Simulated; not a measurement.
The cost of calculations on WHSF5

WHSF5 has 8 atoms, and is taken here with a charge of −1 and with spin multiplicity 2. A run at the PBE0-D4/def2-TZVPD level (298 basis functions) needed 32 s, on one NVIDIA H100 GPU and 2 threads of an AMD EPYC 7R13 (Zen 3).

Neighbour distances: W–S 2.39 Å, W–F 1.86 to 1.89 Å, S–H 1.36 Å. Single points, computed with an electronic-structure code. Settings: def2-TZVPD (298 functions); unrestricted; no search from other starts; core potential. Each run used one NVIDIA H100 GPU and 2 threads of an AMD EPYC 7R13 (Zen 3).

Method   Energy (hartree)  Wall time  Notes
PBE-D4   −965.13481        15 s       started from an earlier run
PBE0-D4  −965.09267        32 s
ωB97X-V  −965.44736        23 s       started from an earlier run

No ratio to PBE-D4 is drawn for PBE0-D4 or ωB97X-V, because of different settings or a start from an earlier run. The highest filled level lies above zero in at least one run, where the extra charge is then held only by the finite basis.

The PBE0-D4 run was launched with:
    dft run in.yaml --threads 2 --pin off --events-out ev --progress --plain --max-ram 32768MiB --backend cuda --devices 0, --max-vram 18GiB

Times are wall-clock times, each measured once on a shared host, where other jobs can slow it. Other jobs may have used the GPU too. The program was a development build of December 2026, and later builds may differ in speed. Results belong to these settings; their convergence is not shown here.
